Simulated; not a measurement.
# How long does CCSD(T) take for Si2H2?

Si2H2 has 4 atoms, and is taken here as neutral and with spin multiplicity 3, which need not be its ground state. A run at the CCSD(T)/def2-QZVPP level (200 basis functions) needed 9.0 s, on one NVIDIA H100 GPU and 2 threads of an AMD EPYC 7R13 (Zen 3). Every run below took under a minute.

Neighbour distances: Si–Si 2.27 Å, Si–H 1.51 Å. Single points, computed with an electronic-structure code. Settings: unrestricted.

| Method | Basis | Energy (hartree) | Correlation energy (hartree) | Wall time | Hardware | Notes |
| --- | --- | --- | --- | --- | --- | --- |
| BLYP | cc-pVDZ (46 functions) | −580.05768 | – | 1.0 s | 1 thread, AMD EPYC 7R13 (Zen 3) |  |
| PBE | cc-pVDZ (46 functions) | −579.76309 | – | 1.0 s | 1 thread, AMD EPYC 7R13 (Zen 3) |  |
| r²SCAN | cc-pVDZ (46 functions) | −580.00452 | – | 2.2 s | 1 thread, AMD EPYC 7R13 (Zen 3) |  |
| HF | cc-pVDZ (46 functions) | −578.91688 | – | 0.70 s | 1 thread, AMD EPYC 7R13 (Zen 3) |  |
| B3LYP | cc-pVDZ (46 functions) | −580.10063 | – | 1.3 s | 1 thread, AMD EPYC 7R13 (Zen 3) |  |
| PBE0 | cc-pVDZ (46 functions) | −579.81585 | – | 1.6 s | 1 thread, AMD EPYC 7R13 (Zen 3) |  |
| ωB97M-V | cc-pVDZ (46 functions) | −580.00781 | – | 5.5 s | 1 thread, AMD EPYC 7R13 (Zen 3) |  |
| B2PLYP | cc-pVDZ (46 functions) | −579.80221 | – | 2.0 s | 1 thread, AMD EPYC 7R13 (Zen 3) | 10 frozen orbitals |
| RPA@PBE | cc-pVDZ (46 functions) | −579.22937 | −0.33293 | 1.6 s | 1 thread, AMD EPYC 7R13 (Zen 3) | 10 frozen orbitals |
| CCSD(T) | cc-pVDZ (46 functions) | −579.12114 | −0.20426 | 3.0 s | 1 thread, AMD EPYC 7R13 (Zen 3) | 10 frozen orbitals |
| CCSD(T) | def2-QZVPP (200 functions) | −579.20257 | −0.25532 | 9.0 s | 1 × NVIDIA H100 + 2 threads, AMD EPYC 7R13 (Zen 3) | 10 frozen orbitals |
| CCSDT(Q) | cc-pVDZ (46 functions) | −579.12366 | −0.20678 | 15 s | 1 thread, AMD EPYC 7R13 (Zen 3) | 10 frozen orbitals |

No ratio to PBE/cc-pVDZ is drawn for the higher levels, because of different hardware or settings or searches for a lower state. CCSDT(Q)/cc-pVDZ lies 2.52 millihartree below CCSD(T)/cc-pVDZ.

The CCSD(T)/def2-QZVPP run was launched with `dft run in.yaml --threads 2 --pin off --events-out ev --progress --plain --max-ram 23808MiB --backend cuda --devices 0, --max-vram 18GiB`.

Each time is the wall time of a single run on a host shared with other jobs, which makes it rough. Other jobs may have used the GPU too. The program was a development build of December 2026, and later builds may differ in speed. Unless noted, its times include a search for a lower state from other starts. The results hold for the settings shown, and need not be converged.
